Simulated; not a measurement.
# What PBE and r²SCAN cost for CoH4

The system is a crystal of composition CoH4. A run at the r²SCAN level (5 atoms, 12×12×4 k mesh) needed 47 s, on 1 thread of an Arm Neoverse V1.

Cell: 5 atoms, space group P3m1, edges of 2.500, 2.500 and 8.284 Å, angles of 90°, 90° and 120°, 8.96 Å³ per atom. Single points with forces, stress and populations, computed with an electronic-structure code. Settings: a 12×12×4 k mesh; spin-polarised.

| Method | Basis | Gap (eV) | Pressure (GPa) | Largest force (eV/Å) | Net moment (μB) | Wall time | Hardware |
| --- | --- | --- | --- | --- | --- | --- | --- |
| PBE | PAW, 420 eV | none | 0.0 | 0.002 | 0.69 | 8.5 s | 4 threads, Intel Xeon Platinum 8259CL (Cascade Lake) |
| r²SCAN | PAW, 500 eV | none | 0.6 | 0.271 | 1.09 | 47 s | 1 thread, Arm Neoverse V1 |

No cost ratio is given, since the runs differ in hardware and settings.

The r²SCAN run was launched with `dft run input.yaml --threads 1 --pin off --max-ram 2560MiB --backend cpu --events-out ev --progress --plain --runs-dir out`.

Each time is the wall time of a single run on a shared host, where other jobs can slow it. The times of the program are those of a development build of December 2026. With spin, its times can include a search for a lower state. Some runs may not have reached the lowest state. Results belong to these settings; their convergence is not shown here.
